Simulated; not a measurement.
How long does PBE0 take for CH4BrGe?

CH4BrGe (SMILES [CH3][GeH][Br]) has 7 atoms, and is taken here as neutral and with spin multiplicity 4, which need not be its ground state. A run at the PBE0/def2-TZVPD level (184 basis functions) needed 23 s, on 2 threads of an Arm Neoverse V1. Every run below took under a minute.

Neighbour distances: Ge–Br 2.35 Å, Ge–C 1.98 Å, Ge–H 1.56 Å, C–H 1.10 Å. Single point, computed with an electronic-structure code. Settings: def2-TZVPD (184 functions); unrestricted. PBE0 took 23 s on 2 threads of an Arm Neoverse V1. Result: energy −4690.87706 hartree.

Another geometry was used too. Neighbour distances: Ge–Br 2.32 Å, Ge–C 1.96 Å, Ge–H 1.55 Å, C–H 1.09 Å. Single point with forces, computed with an electronic-structure code. Settings: def2-mTZVP (103 functions); unrestricted. revPBE-D3(BJ)-ATM took 1.1 s on 4 threads of an AMD EPYC 9R45 (Zen 5). Result: energy −4691.09522 hartree, dipole 1.64 D.

The PBE0/def2-TZVPD run was launched with:
    dft run input.yaml --threads 2 --pin off --max-ram 4350MiB --events-out events.jsonl --progress --plain --runs-dir runs

Times are wall-clock times, each measured once on a shared host, where other jobs can slow it. The program was a development build of December 2026, and later builds may differ in speed. Unless noted, its times include a search for a lower state from other starts. The results hold for the settings shown, and need not be converged.
